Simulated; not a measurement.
# How long does r²SCAN take for C2H7AlO2?

C2H7AlO2 has 12 atoms, and is taken here as neutral and with spin multiplicity 1. A run at the r²SCAN-D4/def2-SVP level (109 basis functions) needed 2.8 s, on 2 threads of an Intel Xeon at 2.5 GHz (Skylake/Cascade Lake).

Neighbour distances include: Al–O 1.65 Å, C–C 1.33 Å, Al–H 1.50 Å, O–H 0.94 Å. No bond of normal length joins C2H4 and AlH3O2, which come within 2.68 Å. Single points, computed with an electronic-structure code. Each one ran with 2 threads of an Intel Xeon at 2.5 GHz (Skylake/Cascade Lake).
- r²SCAN-D4 (def2-SVP, 109 functions; no search from other starts): 2.8 s; energy −472.95560 hartree
- HF (STO-3G, 36 functions): 0.37 s; energy −465.51494 hartree

No ratio is drawn from the two times, since the runs differ in settings.

The r²SCAN-D4/def2-SVP run was launched with `dft run input.yaml --threads 2 --pin off --max-ram 4350MiB --events-out events.jsonl --progress --plain --runs-dir runs`.

Each time is the wall time of a single run on a host shared with other jobs, which makes it rough. The program was a development build of December 2026, and later builds may differ in speed. Unless noted, its times include a search for a lower state from other starts. The results hold for the settings shown, and need not be converged.
